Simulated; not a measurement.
# The cost of calculations on C25H30S3Si2

C25H30S3Si2 has 60 atoms, and is taken here with a charge of −1 and with spin multiplicity 2. A run at the PBE0-D4/def2-SVP level (590 basis functions) needed 13 s, on one NVIDIA H100 GPU and 2 threads of an AMD EPYC 7R13 (Zen 3). Every run below took under a minute.

Neighbour distances: C–S 1.74 to 1.75 Å, Si–C 1.84 to 1.88 Å, C–C 1.23 to 1.50 Å, C–H 1.09 to 1.10 Å. Single points, computed with an electronic-structure code. Settings: def2-SVP (590 functions); unrestricted; no search from other starts; density fitting. Each run used one NVIDIA H100 GPU and 2 threads of an AMD EPYC 7R13 (Zen 3).

| Method | Energy (hartree) | Wall time | Notes |
| --- | --- | --- | --- |
| PBE-D4 | −2741.06627 | 6.0 s | started from an earlier run |
| PBE0-D4 | −2741.32932 | 13 s |  |

No ratio is drawn from the two times, since the runs differ in settings. The highest filled level lies above zero in at least one run, where the extra charge is then held only by the finite basis.

The PBE0-D4 run was launched with `dft run in.yaml --threads 2 --pin off --events-out ev --progress --plain --max-ram 32768MiB --backend cuda --devices 0, --max-vram 18GiB`.

Each time is the wall time of a single run on a host shared with other jobs, which makes it rough. Other jobs may have used the GPU too. The program was a development build of December 2026, and later builds may differ in speed. The results hold for the settings shown, and need not be converged.
